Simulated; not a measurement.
# NHOF: results and run times by method

NHOF (SMILES F.[N]=O) has 4 atoms, and is taken here as neutral and with spin multiplicity 2. A geometry optimisation at the MP2/def2-TZVPP level (107 basis functions) took 40 s, on 2 threads of an Arm Neoverse N1.

Neighbour distances at the start: N–O 1.14 Å, F–H 0.93 Å. No bond of normal length joins HF and NO, which come within 2.00 Å. Geometry optimisations, run with an electronic-structure code. Settings: def2-TZVPP (107 functions); unrestricted. Each one ran with 2 threads of an Arm Neoverse N1.

| Method | Energy (hartree) | Correlation energy (hartree) | Dipole (D) | Wall time | Notes |
| --- | --- | --- | --- | --- | --- |
| PBE-D4 | −230.21646 | – | 2.65 | 24 s |  |
| r²SCAN-D4 | −230.33376 | – | 2.55 | 59 s |  |
| B3LYP-D4 | −230.44551 | – | 2.55 | 19 s |  |
| B2PLYP | −230.30747 | – | – | 59 s | 3 frozen orbitals |
| MP2 | −230.03801 | −0.66804 | – | 40 s | 3 frozen orbitals |

No ratio to PBE-D4 is drawn for the higher levels, because of different settings or possibly different numbers of steps.

The MP2 run was launched with `dft run input.yaml --threads 2 --pin off --max-ram 5120MiB --backend cpu --events-out ev --progress --plain --runs-dir out`.

Each time is the wall time of a single run on a shared host, where other jobs can slow it. The program was a development build of December 2026, and later builds may differ in speed. Unless noted, its times include a search for a lower state from other starts. The results hold for the settings shown, and need not be converged.
